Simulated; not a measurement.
# CHSSn: results and run times by method

CHSSn (SMILES S=[C]=[SnH+]) has 4 atoms, and is taken here with a charge of +1 and with spin multiplicity 1. A run at the CCSD(T)/def2-TZVPP level (137 basis functions) needed 17 s, on 2 threads of an Arm Neoverse V2. Every run below took under a minute.

Neighbour distances: Sn–C 2.32 Å, C–S 1.50 Å, Sn–H 1.76 Å. Single points, run with an electronic-structure code. Settings: core potential. Each one ran with 2 threads of an Arm Neoverse V2.
- PBE0 (def2-TZVPD, 148 functions; also forces): 2.9 s; energy −650.70520 hartree, HOMO–LUMO gap 3.61 eV
- CCSD(T) (def2-TZVPP, 137 functions; 10 frozen orbitals): 17 s; energy −649.69659 hartree, correlation energy −0.64435 hartree

No ratio is drawn from the two times, since the runs differ in settings.

Another geometry was used too. Neighbour distances: Sn–C 2.36 Å, C–S 1.51 Å, Sn–H 1.90 Å. Single point, computed with an electronic-structure code. Settings: def2-SVP (63 functions); no search from other starts; core potential. r²SCAN-D4 took 0.86 s on 2 threads of an Arm Neoverse V2. Result: energy −650.72375 hartree.

The CCSD(T)/def2-TZVPP run was launched with `dft run input.yaml --threads 2 --pin off --max-ram 4350MiB --events-out events.jsonl --progress --plain --runs-dir runs`.

Times are wall-clock times, each measured once on a shared host, where other jobs can slow it. The times of the program are those of a development build of December 2026. Unless noted, its times include a search for a lower state from other starts. Results belong to these settings; their convergence is not shown here.
